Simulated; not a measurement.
The cost of calculations on LiB2NH2

LiB2NH2 (SMILES B=[N+]1[Li-][BH]1) has 6 atoms, and is taken here as neutral and with spin multiplicity 1. A run at the r²SCAN-D4/def2-SVP level (61 basis functions) finished in 2.5 s, on 1 thread of an Intel Xeon at 2.5 GHz (Skylake/Cascade Lake). Every run below took under ten seconds.

Neighbour distances: B–N 1.26 to 1.41 Å, Li–N 2.34 Å, Li–B 1.98 Å, B–H 1.15 to 1.19 Å. Single points, computed with an electronic-structure code. Each run used 1 thread of an Intel Xeon at 2.5 GHz (Skylake/Cascade Lake).

Method     Basis                    Energy (hartree)  Wall time  Notes
r²SCAN-D4  def2-SVP (61 functions)  −112.98156        2.5 s      no search from other starts
HF         STO-3G (22 functions)    −110.95507        0.27 s

No cost ratio is given, since the runs differ in settings.

The r²SCAN-D4/def2-SVP run was launched with:
    dft run input.yaml --threads 1 --pin off --max-ram 2610MiB --events-out events.jsonl --progress --plain --runs-dir runs

Times are wall-clock times, each measured once on a shared host, where other jobs can slow it. The program was a development build of December 2026, and later builds may differ in speed. Unless noted, its times include a search for a lower state from other starts. Results belong to these settings; their convergence is not shown here.
